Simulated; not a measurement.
# Timings for HTe: PBE, CCSD(T) and more

HTe has 2 atoms, and is taken here as neutral and with spin multiplicity 4, which need not be its ground state. A run at the CCSD(T)/def2-QZVPP level (112 basis functions) took 13 s, on 1 thread of an Arm Neoverse V1.

Neighbour distances: Te–H 1.66 Å. Single points, run with an electronic-structure code. Settings: def2-QZVPP (112 functions); core potential. Each run used 1 thread of an Arm Neoverse V1.

| Method | Energy (hartree) | Correlation energy (hartree) | Wall time | Notes |
| --- | --- | --- | --- | --- |
| BLYP | −268.39539 | – | 1.8 s | unrestricted |
| PBE | −268.43927 | – | 1.9 s | unrestricted |
| B97M-V | −268.44106 | – | 9.5 s | unrestricted |
| r²SCAN | −268.55604 | – | 4.5 s | unrestricted |
| HF | −267.44598 | – | 1.3 s | unrestricted |
| B3LYP | −268.53897 | – | 2.9 s | unrestricted |
| PBE0 | −268.45953 | – | 2.4 s | unrestricted |
| ωB97M-V | −268.41211 | – | 8.5 s | unrestricted |
| B2PLYP | −268.17258 | – | 4.3 s | 9 frozen orbitals; unrestricted |
| CCSD(T) | −267.58036 | −0.14013 | 13 s | 9 frozen orbitals; restricted open-shell |

No ratio to PBE is drawn for the higher levels, because of different settings or searches for a lower state.

The CCSD(T) run was launched with `dft run in.yaml --threads 1 --pin off --events-out ev --progress --plain --max-ram 2393MiB`.

Times are wall-clock times, each measured once on a shared host, where other jobs can slow it. The program was a development build of December 2026, and later builds may differ in speed. Unless noted, its times include a search for a lower state from other starts. The results hold for the settings shown, and need not be converged.
